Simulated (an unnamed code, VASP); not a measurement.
# Si24NHO47: results and run times by method

The system is a supercell of composition Si24NHO47. A run at the HSE06 level (73 atoms, 1×1×1 shifted k mesh) finished in 26 s in the unnamed code, on one NVIDIA H100 GPU and 2 threads of an AMD EPYC 7R13 (Zen 3).

Cell: 73 atoms, edges of 9.902, 9.902 and 10.886 Å, angles of 90°, 90° and 120°, 12.66 Å³ per atom. Single points with forces, populations and analysis of states, run with the unnamed code. Settings: a 1×1×1 shifted k mesh; no spin polarisation; symmetry off.

| Method | Basis | Gap (eV) | Largest force (eV/Å) | Wall time | Hardware |
| --- | --- | --- | --- | --- | --- |
| LDA | PAW, 420 eV | 5.52 | 0.266 | 6.8 s | 1 × NVIDIA H100 + 4 threads, AMD EPYC 7R13 (Zen 3) |
| PBE | PAW, 420 eV | 5.77 | 0.251 | 7.6 s | 1 × NVIDIA H100 + 4 threads, AMD EPYC 7R13 (Zen 3) |
| r²SCAN | PAW, 500 eV | 6.37 | 0.503 | 10 s | 1 × NVIDIA H100 + 4 threads, AMD EPYC 7R13 (Zen 3) |
| HSE06 | PAW, 420 eV | 7.45 | 0.589 | 26 s | 1 × NVIDIA H100 + 2 threads, AMD EPYC 7R13 (Zen 3) |
| PBE0 | PAW, 420 eV | 8.23 | 0.587 | 33 s | 1 × NVIDIA H100 + 4 threads, AMD EPYC 7R13 (Zen 3) |

No ratio to PBE is drawn for r²SCAN, HSE06 or PBE0, because of different hardware or settings or a GPU on a shared host. From PBE to HSE06 the gap goes from 5.77 to 7.45 eV.

Another structure of this composition: 73 atoms, edges of 10.042, 10.042 and 11.019 Å, angles of 90°, 90° and 120°, 13.18 Å³ per atom. Single points with forces and stress, run with VASP 6.6.1. Settings: a 1×1×1 k mesh; no spin polarisation.

| Method | Basis | Gap (eV) | Pressure (GPa) | Largest force (eV/Å) | Hardware | Notes |
| --- | --- | --- | --- | --- | --- | --- |
| PBE | PAW (H, N, O, Si), 520 eV | 4.82 | 0.3 | 0.044 | 1 MPI rank, Intel Xeon |  |
| r²SCAN | PAW (H, N, O, Si), 580 eV | 5.39 | −5.0 | 0.309 | 1 MPI rank, AMD EPYC 9755 |  |
| HSE06 | PAW (H, N, O, Si), 520 eV | 6.48 | −5.1 | 0.397 | 1 × NVIDIA H100 + 4 MPI ranks, AMD EPYC 7R13 (Zen 3) | PRECFOCK = Fast |

The gap is 1.66 eV wider with HSE06 than with PBE.

The HSE06 (unnamed code) run was launched with `dft run in.yaml --threads 2 --pin off --max-ram 19000MiB --runs-dir r --events-out ev --progress --plain --backend cuda --devices 0, --max-vram 18GiB`.

Each time is the wall time of a single run on a shared host, where other jobs can slow it. Other jobs may have used the GPU too. The times of the unnamed code are those of a development build of December 2026. Gaps lie between the cell's highest filled and lowest empty level on the k mesh. The 1×1×1 mesh is coarse, and a denser one would cost more. The results hold for the settings shown, and need not be converged.
